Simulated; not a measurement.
# CH3SeSi: results and run times by method

CH3SeSi has 6 atoms, and is taken here with a charge of −1 and with spin multiplicity 1. A run at the CCSD(T)/def2-TZVPPD level (193 basis functions) took 84 s, on 2 threads of an Arm Neoverse V2.

Neighbour distances: C–Se 1.69 Å, Si–H 1.52 to 1.53 Å. No bond of normal length joins SiH3 and CSe, which come within 3.05 Å. Single points, computed with an electronic-structure code. Settings: def2-TZVPPD (193 functions). Hardware for each run: 2 threads of an Arm Neoverse V2.
- PBE-D4: 3.0 s; energy −2730.32847 hartree
- r²SCAN-D4: 5.5 s; energy −2730.81693 hartree
- B3LYP-D4: 4.0 s; energy −2730.95176 hartree
- PBE0-D4: 3.5 s; energy −2730.42015 hartree, HOMO–LUMO gap 2.90 eV
- ωB97M-V: 14 s; energy −2730.69086 hartree
- CCSD(T) (15 frozen orbitals): 84 s; energy −2728.91168 hartree, correlation energy −0.64111 hartree

At the same numerical settings on the same kind of machine, r²SCAN-D4 took about 1.9 times as long as PBE-D4, ωB97M-V about 4.6 times and CCSD(T) about 28 times.

The CCSD(T) run was launched with `dft run in.yaml --threads 2 --pin off --events-out ev --progress --plain --max-ram 4352MiB`.

Times are wall-clock times, each measured once on a host shared with other jobs, which makes it rough. The times of the program are those of a development build of December 2026. Unless noted, its times include a search for a lower state from other starts. Results belong to these settings; their convergence is not shown here.
